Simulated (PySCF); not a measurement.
# C7H13Al at 2 levels of theory: results, times and hardware

C7H13Al (SMILES C=[C](C)[Al]1[CH2]CC[CH2]1) has 21 atoms, and is taken here as neutral and with spin multiplicity 1. An NMR calculation at the B3LYP/pcSseg-1 level (208 basis functions) took 67 s in PySCF, on 1 thread of an Arm Neoverse N1. Every run below took under five minutes.

Neighbour distances: Al–C 1.96 to 1.97 Å, C–C 1.35 to 1.54 Å, C–H 1.10 to 1.11 Å. NMR calculations, run with PySCF 2.14.0 (with in-house routines). Settings: pcSseg-1 (208 functions); density fitting. Hardware for each run: 1 thread of an Arm Neoverse N1.
- B3LYP: 67 s; mean C shielding 119.3 ppm, mean H shielding 29.40 ppm, HOMO–LUMO gap 5.45 eV
- PBE0 (also field gradients and fields on a grid): 86 s; mean C shielding 125.3 ppm, mean H shielding 29.26 ppm, HOMO–LUMO gap 5.85 eV

No ratio is drawn from the two times, since the runs differ in settings.

Each time is the wall time of a single run on a host shared with other jobs, which makes it rough. The results hold for the settings shown, and need not be converged.
